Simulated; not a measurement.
# Al2O3: results and run times by method

The system is a periodic cell of composition Al2O3. A run at the HSE06 level (120 atoms, 1×1×1 shifted k mesh) took 12 min, on 7 threads of an Arm Neoverse V2.

Cell: 120 atoms, space group P1, edges of 9.548, 9.548 and 13.014 Å, angles of 90°, 90° and 120°, 8.56 Å³ per atom. Single points with forces, populations and analysis of states, run with an electronic-structure code. Settings: plane waves to 420 eV with PAW; a 1×1×1 shifted k mesh; no spin polarisation; symmetry off. Hardware for each run: 7 threads of an Arm Neoverse V2.

| Method | Gap (eV) | Largest force (eV/Å) | Wall time | Notes |
| --- | --- | --- | --- | --- |
| PBEsol | 4.05 | 14.797 | 53 s | also stress |
| HSE06 | 5.83 | 15.021 | 12 min |  |

No ratio is drawn from the two times, since the runs differ in settings. From PBEsol to HSE06 the gap goes from 4.05 to 5.83 eV. The forces show that the atoms are well away from equilibrium.

The HSE06 run was launched with `dft run in.yaml --threads 7 --pin off --max-ram 13300MiB --runs-dir r --events-out ev --progress --plain`.

Times are wall-clock times, each measured once on a host shared with other jobs, which makes it rough. The program was a development build of December 2026, and later builds may differ in speed. Gaps are read on the k mesh, which can miss the band edges. The 1×1×1 mesh is coarse, and a denser one would cost more. The results hold for the settings shown, and need not be converged.
